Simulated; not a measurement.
# The cost of calculations on C3H2Al

C3H2Al (SMILES [CH]1[C]2=[CH][Al]12) has 6 atoms, and is taken here as neutral and with spin multiplicity 2. A run at the CCSD(T)/def2-SVP level (70 basis functions) took 7.5 s, on 1 thread of an Arm Neoverse V1.

Neighbour distances: Al–C 2.10 to 2.18 Å, C–C 1.32 Å, C–H 1.08 Å. Single points, computed with an electronic-structure code. Settings: unrestricted. Each run used 1 thread of an Arm Neoverse V1.

| Method | Basis | Energy (hartree) | Correlation energy (hartree) | Dipole (D) | Wall time | Notes |
| --- | --- | --- | --- | --- | --- | --- |
| PBE0 | def2-TZVPD (172 functions) | −357.61252 | – | 0.59 | 11 s | also forces |
| MP2 | def2-TZVPP (163 functions) | −357.09987 | −0.48863 | – | 11 s | 8 frozen orbitals |
| CCSD(T) | def2-SVP (70 functions) | −356.86535 | −0.46859 | – | 7.5 s | 8 frozen orbitals |

No ratio to PBE0/def2-TZVPD is drawn for MP2/def2-TZVPP or CCSD(T)/def2-SVP, since the runs differ in settings. ⟨S²⟩ of the unrestricted determinant reaches 1.12, against 0.75 for a pure spin state. The T1 diagnostic reaches 0.048, so coupled cluster is less dependable here than usual.

The CCSD(T)/def2-SVP run was launched with `dft run input.yaml --threads 1 --pin off --max-ram 2610MiB --events-out events.jsonl --progress --plain --runs-dir runs`.

Times are wall-clock times, each measured once on a shared host, where other jobs can slow it. The times of the program are those of a development build of December 2026. Unless noted, its times include a search for a lower state from other starts. The results hold for the settings shown, and need not be converged.
